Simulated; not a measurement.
# C2H8Si: results and run times by method

C2H8Si has 11 atoms, and is taken here as neutral and with spin multiplicity 3, which need not be its ground state. A run at the PBE0-D4/def2-TZVP level (147 basis functions) finished in 8.5 s, on 4 threads of an Arm Neoverse V1. Every run below took under ten seconds.

Neighbour distances: Si–C 1.88 Å, Si–H 1.50 Å, C–H 1.10 Å. Single points, run with an electronic-structure code. Settings: unrestricted. Each run used 4 threads of an Arm Neoverse V1.
- PBE-D4 (def2-TZVP, 147 functions; no search from other starts; started from an earlier run): 4.8 s; energy −370.01929 hartree
- r²SCAN-D4 (def2-TZVP, 147 functions; no search from other starts; started from an earlier run): 9.0 s; energy −370.19974 hartree
- B3LYP-D4 (def2-SVP, 86 functions; density fitting): 6.0 s; energy −370.10455 hartree
- PBE0-D4 (def2-TZVP, 147 functions; no search from other starts): 8.5 s; energy −370.04608 hartree

No ratio to PBE-D4/def2-TZVP is drawn for r²SCAN-D4/def2-TZVP, B3LYP-D4/def2-SVP or PBE0-D4/def2-TZVP, because of different settings or a start from an earlier run.

The PBE0-D4/def2-TZVP run was launched with `dft run in.yaml --threads 4 --pin off --events-out ev --progress --plain --max-ram 3916MiB`.

Each time is the wall time of a single run on a shared host, where other jobs can slow it. The times of the program are those of a development build of December 2026. Unless noted, its times include a search for a lower state from other starts. Results belong to these settings; their convergence is not shown here.
